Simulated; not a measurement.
# What HF and r²SCAN cost for C3H8GaGeN

C3H8GaGeN (SMILES N#C[CH2][GaH][CH2][GeH3]) has 14 atoms, and is taken here as neutral and with spin multiplicity 1. A run at the r²SCAN-D4/def2-SVP level (160 basis functions) needed 6.6 s, on 2 threads of an Intel Xeon at 2.5 GHz (Skylake/Cascade Lake). Every run below took under ten seconds.

Neighbour distances include: Ge–C 1.98 Å, Ga–C 2.03 to 2.09 Å, C–N 1.15 Å, C–C 1.42 Å. Single points, computed with an electronic-structure code. Each one ran with 2 threads of an Intel Xeon at 2.5 GHz (Skylake/Cascade Lake).

| Method | Basis | Energy (hartree) | HOMO–LUMO gap (eV) | Wall time | Notes |
| --- | --- | --- | --- | --- | --- |
| r²SCAN-D4 | def2-SVP (160 functions) | −4174.94683 | 4.48 | 6.6 s | no search from other starts |
| HF | STO-3G (64 functions) | −4123.22052 | – | 6.9 s |  |

No cost ratio is given, since the runs differ in settings.

The r²SCAN-D4/def2-SVP run was launched with `dft run input.yaml --threads 2 --pin off --max-ram 5220MiB --events-out events.jsonl --progress --plain --runs-dir runs`.

Times are wall-clock times, each measured once on a shared host, where other jobs can slow it. The times of the program are those of a development build of December 2026. Unless noted, its times include a search for a lower state from other starts. Results belong to these settings; their convergence is not shown here.
